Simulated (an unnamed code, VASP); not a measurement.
Hg4Cd6Te10: PBEsol and HSE06

The system is an interface cell of composition Hg4Cd6Te10. A run at the HSE06 level (20 atoms, 4×4×1 k mesh) finished in 85 s in the unnamed code, on one NVIDIA H100 GPU and 4 threads of an AMD EPYC 7R13 (Zen 3).

Cell: 20 atoms, edges of 4.603, 4.603 and 32.406 Å, angles of 90°. Single point with forces, populations and analysis of states, computed with the unnamed code. Settings: plane waves to 420 eV with PAW; a 4×4×1 k mesh; no spin polarisation. HSE06 took 85 s on one NVIDIA H100 GPU and 4 threads of an AMD EPYC 7R13 (Zen 3). Result: gap 0.71 eV, largest force 0.026 eV/Å.

The cell is the same as above. Single point with forces and stress, computed with VASP 6.6.1. Settings: plane waves to 400 eV with PAW (Cd, Hg, Te); a 6×6×1 k mesh; no spin polarisation. PBEsol result: no gap.

The HSE06 run was launched with:
    dft run in.yaml --threads 4 --pin off --max-ram 61750MiB --runs-dir r --events-out ev --progress --plain --backend cuda --devices 0, --max-vram 37GiB

Each time is the wall time of a single run on a host shared with other jobs, which makes it rough. Other jobs may have used the GPU too. The times of the unnamed code are those of a development build of December 2026. Gaps lie between the cell's highest filled and lowest empty level on the k mesh. The results hold for the settings shown, and need not be converged.
